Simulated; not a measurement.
# Timings for CH7OSi: PBE, CCSD(T) and more

CH7OSi has 10 atoms, and is taken here with a charge of +1 and with spin multiplicity 1. A run at the CCSD(T)/def2-TZVPP level (202 basis functions) took 60 s, on 2 threads of an Arm Neoverse V2. Every run below took under five minutes.

Neighbour distances: C–O 1.33 Å, Si–H 1.47 to 1.68 Å, O–H 0.97 Å, C–H 1.09 to 1.25 Å. Single points, computed with an electronic-structure code. Settings: def2-TZVPP (202 functions). Each one ran with 2 threads of an Arm Neoverse V2.

| Method | Energy (hartree) | Correlation energy (hartree) | HOMO–LUMO gap (eV) | Wall time | Notes |
| --- | --- | --- | --- | --- | --- |
| PBE-D4 | −406.46299 | – | – | 2.3 s |  |
| r²SCAN-D4 | −406.66009 | – | – | 4.8 s |  |
| B3LYP-D4 | −406.78907 | – | – | 3.2 s |  |
| PBE0-D4 | −406.49720 | – | 6.96 | 3.2 s |  |
| ωB97M-V | −406.66364 | – | – | 9.5 s |  |
| CCSD(T) | −406.08239 | −0.60362 | – | 60 s | 7 frozen orbitals |

At the same numerical settings on the same kind of machine, r²SCAN-D4 took about 2.1 times as long as PBE-D4, ωB97M-V about 4.2 times and CCSD(T) about 26 times.

The CCSD(T) run was launched with `dft run in.yaml --threads 2 --pin off --events-out ev --progress --plain --max-ram 4352MiB`.

Each time is the wall time of a single run on a shared host, where other jobs can slow it. The times of the program are those of a development build of December 2026. Unless noted, its times include a search for a lower state from other starts. Results belong to these settings; their convergence is not shown here.
